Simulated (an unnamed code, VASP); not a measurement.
# How long does r²SCAN take for Ca3BiP?

The system is a crystal of composition Ca3BiP. A run at the r²SCAN level (5 atoms, 5×5×5 k mesh) finished in 3.3 min in VASP, with 1 MPI rank on an Intel Xeon Platinum 8488C (Sapphire Rapids).

Cell: 5 atoms, space group Pm-3m, edges of 5.417 Å, angles of 90°, 31.80 Å³ per atom. Single points, computed with VASP 6.6.1. Settings: no spin polarisation.

| Method | Basis | k mesh | Gap (eV) | Pressure (GPa) | Wall time | Hardware |
| --- | --- | --- | --- | --- | --- | --- |
| PBE | PAW (Bi_d, Ca_sv, P), 520 eV | 5×5×5 | 0.09 | 0.1 | 28 s | 1 MPI rank, Intel Xeon 6975P-C (Granite Rapids) |
| PBEsol-D3(BJ) | PAW (Bi_d, Ca_sv, P), 500 eV | 7×7×7 | 0.04 | −3.0 | 66 s | 1 MPI rank, Intel Xeon |
| r²SCAN | PAW (Bi_d, Ca_sv, P), 520 eV | 5×5×5 | 0.61 | −0.1 | 3.3 min | 1 MPI rank, Intel Xeon Platinum 8488C (Sapphire Rapids) |

No ratio to PBE is drawn for r²SCAN, since the runs differ in hardware and settings. The gap is 0.52 eV wider with r²SCAN than with PBE. The time of r²SCAN includes a first step with PBE, which took 58 s.

Starting cell: 5 atoms, space group Pm-3m, edges of 5.352 Å, angles of 90°, 30.67 Å³ per atom. Relaxation of cell and atoms, computed with the unnamed code. Settings: plane waves to 500 eV with PAW; a 4×4×4 k mesh; no spin polarisation. r²SCAN+rVV10 result: relaxed volume 31.26 Å³/atom, gap 0.64 eV.

Each step of the r²SCAN run was launched with `mpirun -np 1 vasp_std > vasp.out`.

Each time is the wall time of a single run on a shared host, where other jobs can slow it. Gaps are read on the k mesh, which can miss the band edges. Results belong to these settings; their convergence is not shown here.
